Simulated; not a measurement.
Timings for SiC: PBE and HSE06

The system is a periodic cell of composition SiC. A run at the HSE06 level (96 atoms, 1×1×1 shifted k mesh) needed 25 s, on one NVIDIA GB300 GPU and 8 threads of an Arm Neoverse V2.

Cell: 96 atoms, space group P1, edges of 9.234, 10.663 and 10.338 Å, angles of 90°, 10.60 Å³ per atom. Single points with forces, populations and analysis of states, computed with an electronic-structure code. Settings: plane waves to 420 eV with PAW; a 1×1×1 shifted k mesh; no spin polarisation; symmetry off. Each one ran with one NVIDIA GB300 GPU and 8 threads of an Arm Neoverse V2.

Method  Gap (eV)  Largest force (eV/Å)  Wall time
PBE     1.54      19.088                3.7 s
HSE06   –         19.514                25 s

No ratio is drawn from the two times, because of a GPU on a shared host. At one k point in this cell, the results of HSE06 may be off. The forces show that the atoms are well away from equilibrium.

Each time is the wall time of a single run on a host shared with other jobs, which makes it rough. Other jobs may have used the GPU too. The program was a development build of December 2026, and later builds may differ in speed. Gaps are read on the k mesh, which can miss the band edges. Results belong to these settings; their convergence is not shown here.
